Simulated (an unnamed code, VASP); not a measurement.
# Ti2Zn: results and run times by method

The system is a crystal of composition Ti2Zn. A relaxation of cell and atoms at the r²SCAN level (6 atoms, 8×8×8 k mesh) needed 25 min in VASP, with 1 MPI rank on an AMD EPYC (Zen 5).

Starting cell: 6 atoms, space group Fd-3m, edges of 5.175 Å, angles of 60°, 16.33 Å³ per atom. Relaxation of cell and atoms, computed with VASP 6.6.1. Settings: plane waves to 550 eV with PAW (Ti_sv, Zn); an 8×8×8 k mesh; no spin polarisation. r²SCAN took 25 min with 1 MPI rank on an AMD EPYC (Zen 5). Result: relaxed volume 16.48 Å³/atom, no gap.

The time of r²SCAN includes a first relaxation with PBE, which took 4.0 min.

Starting cell: 6 atoms, space group Fd-3m, edges of 5.124 Å, angles of 60°, 15.85 Å³ per atom. Relaxation of cell and atoms, run with the unnamed code. Settings: plane waves to 420 eV with PAW; an 8×8×8 k mesh; no spin polarisation. PBEsol result: relaxed volume 15.89 Å³/atom, no gap.

Each step of the r²SCAN run was launched with `mpirun -np 1 vasp_std > vasp.out`.

Each time is the wall time of a single run on a shared host, where other jobs can slow it. The unnamed code was a development build of December 2026. The results hold for the settings shown, and need not be converged.
